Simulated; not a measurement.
# YbZn3N3 at 2 levels of theory: results, times and hardware

The system is a crystal of composition YbZn3N3. A run at the r²SCAN level (14 atoms, 12×12×2 k mesh) needed 6.4 min, on 1 thread of an Intel Xeon Platinum 8488C (Sapphire Rapids).

Cell: 14 atoms, space group P6_3/mmc, edges of 3.400, 3.400 and 17.321 Å, angles of 90°, 90° and 120°, 12.39 Å³ per atom. Single points with forces, stress and populations, computed with an electronic-structure code. Settings: spin-polarised. Each run used 1 thread of an Intel Xeon Platinum 8488C (Sapphire Rapids).
- PBE (plane waves to 420 eV with PAW; 6×6×2 mesh): 65 s; no gap, pressure 0.0 GPa, largest force 0.025 eV/Å, net moment 1.29 μB
- r²SCAN (plane waves to 500 eV with PAW; 12×12×2 mesh): 6.4 min; no gap, pressure −4.4 GPa, largest force 0.117 eV/Å, net moment 1.82 μB

No cost ratio is given, since the runs differ in settings.

The r²SCAN run was launched with `dft run input.yaml --threads 1 --pin off --max-ram 2560MiB --backend cpu --events-out ev --progress --plain --runs-dir out`.

Each time is the wall time of a single run on a host shared with other jobs, which makes it rough. The program was a development build of December 2026, and later builds may differ in speed. With spin, its times can include a search for a lower state. Some runs may not have reached the lowest state. Results belong to these settings; their convergence is not shown here.
